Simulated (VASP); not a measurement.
USO: results and run times by method

The system is a crystal of composition USO. A run at the HSE06 level (6 atoms, 4×4×2 k mesh) took 72 min in VASP, with 4 MPI ranks on an Intel Xeon Platinum 8375C (Ice Lake).

Cell: 6 atoms, space group P4/nmm, edges of 3.836, 3.836 and 6.700 Å, angles of 90°, 16.43 Å³ per atom. Single points with forces, stress and populations, run with VASP 6.6.1. Settings: a 4×4×2 k mesh; spin-polarised.

Method  Basis                  Gap (eV)  Pressure (GPa)  Largest force (eV/Å)  Net moment (μB)  Wall time  Hardware                                           Notes
PBE     PAW (O, S, U), 600 eV  none      −3.3            0.378                 3.93             82 s       1 MPI rank, AMD EPYC 9R45 (Zen 5)
HSE06   PAW (O, S, U), 640 eV  0.96      −1.0            0.473                 4.00             72 min     4 MPI ranks, Intel Xeon Platinum 8375C (Ice Lake)  also fields on a grid

No ratio is drawn from the two times, since the runs differ in hardware and settings. The time of HSE06 includes a first step with PBE, which took 48 s.

Each step of the HSE06 run was launched with:
    mpirun -np 4 vasp_std > vasp.out

Each time is the wall time of a single run on a host shared with other jobs, which makes it rough. Gaps are read on the k mesh, which can miss the band edges. The 4×4×2 mesh is coarse, and a denser one would cost more. Some runs may not have reached the lowest state. Results belong to these settings; their convergence is not shown here.
